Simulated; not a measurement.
# How long does B2PLYP take for C8H6BF3Se?

C8H6BF3Se (SMILES FB(F)c1ccc(F)c2c1[Se]CC2) has 19 atoms, and is taken here as neutral and with spin multiplicity 1. A run at the B2PLYP/def2-TZVP level (456 basis functions) finished in 14 s, on 8 threads of an Intel Xeon 6975P-C (Granite Rapids). Every run below took under a minute.

Neighbour distances include: C–Se 1.90 to 1.96 Å, C–F 1.33 Å, B–F 1.32 Å, C–C 1.39 to 1.52 Å. Single points, computed with an electronic-structure code. Settings: def2-TZVP (456 functions).

| Method | Energy (hartree) | Wall time | Hardware | Notes |
| --- | --- | --- | --- | --- |
| PBE0-D4 | −3033.84859 | 13 s | 8 threads, Intel Xeon Platinum 8259CL (Cascade Lake) |  |
| B2PLYP | −3033.96204 | 14 s | 8 threads, Intel Xeon 6975P-C (Granite Rapids) | 21 frozen orbitals; no search from other starts |

No ratio is drawn from the two times, since the runs differ in hardware and settings.

Another geometry was used too. Neighbour distances include: C–Se 1.89 to 1.99 Å, C–F 1.35 Å, B–F 1.32 to 1.33 Å, C–C 1.38 to 1.52 Å. Single point, run with an electronic-structure code. Settings: def2-SVP (230 functions); no search from other starts. r²SCAN-D4 took 3.6 s on 8 threads of an Intel Xeon Platinum 8259CL (Cascade Lake). Result: energy −3033.45938 hartree, HOMO–LUMO gap 3.32 eV.

The B2PLYP/def2-TZVP run was launched with `dft run input.yaml --threads 8 --pin off --max-ram 27840MiB --events-out events.jsonl --progress --plain --runs-dir runs`.

Times are wall-clock times, each measured once on a host shared with other jobs, which makes it rough. The times of the program are those of a development build of December 2026. Unless noted, its times include a search for a lower state from other starts. Results belong to these settings; their convergence is not shown here.
